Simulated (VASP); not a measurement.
# The cost of calculations on Zr4N4

The system is a slab of composition Zr4N4. A run at the r²SCAN level (8 atoms, 12×12×1 k mesh) took 26 min in VASP, with 1 MPI rank on an AMD EPYC (Zen 5).

Cell: 8 atoms, edges of 3.249, 3.249 and 22.892 Å, angles of 90°. Single points with forces and stress, computed with VASP 6.6.1. Settings: plane waves to 520 eV with PAW (N, Zr_sv); a 10×10×1 k mesh; no spin polarisation. Each run used 1 MPI rank on a virtual AMD Turin.
- PBE: 7.1 min; no gap, largest force 0.017 eV/Å
- RPBE: 9.6 min; no gap, largest force 0.151 eV/Å

No ratio is drawn from the two times, since the runs differ in settings. A busy host probably lengthened the runs of PBE and RPBE.

Another structure of this composition: 8 atoms, edges of 3.243, 3.243 and 20.880 Å, angles of 90°. Single point with forces and stress, run with VASP 6.6.1. Settings: plane waves to 580 eV with PAW (N, Zr_sv); a 12×12×1 k mesh; no spin polarisation. r²SCAN took 26 min with 1 MPI rank on an AMD EPYC (Zen 5). Result: no gap, largest force 0.020 eV/Å.

The time of r²SCAN includes a first step with PBE, which took 7.4 min.

Each step of the r²SCAN run was launched with `mpirun -np 1 vasp_std > vasp.out`.

Each time is the wall time of a single run on a shared host, where other jobs can slow it. Results belong to these settings; their convergence is not shown here.
